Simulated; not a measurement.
# C4H9ClOSi at 2 levels of theory: results, times and hardware

C4H9ClOSi (SMILES CC(C=CCl)O[SiH3]) has 16 atoms, and is taken here as neutral and with spin multiplicity 1. A run at the r²SCAN-D4/def2-SVP level (151 basis functions) needed 2.4 s, on 4 threads of an Arm Neoverse V2.

Neighbour distances include: C–Cl 1.72 Å, Si–O 1.62 Å, C–O 1.40 Å, C–C 1.32 to 1.53 Å. Single points, computed with an electronic-structure code. Each one ran with 4 threads of an Arm Neoverse V2.
- r²SCAN-D4 (def2-SVP, 151 functions; no search from other starts): 2.4 s; energy −982.15250 hartree
- HF (STO-3G, 52 functions): 0.20 s; energy −968.86087 hartree

No ratio is drawn from the two times, since the runs differ in settings.

The r²SCAN-D4/def2-SVP run was launched with `dft run input.yaml --threads 4 --pin off --max-ram 7830MiB --events-out events.jsonl --progress --plain --runs-dir runs`.

Each time is the wall time of a single run on a shared host, where other jobs can slow it. The program was a development build of December 2026, and later builds may differ in speed. Unless noted, its times include a search for a lower state from other starts. The results hold for the settings shown, and need not be converged.
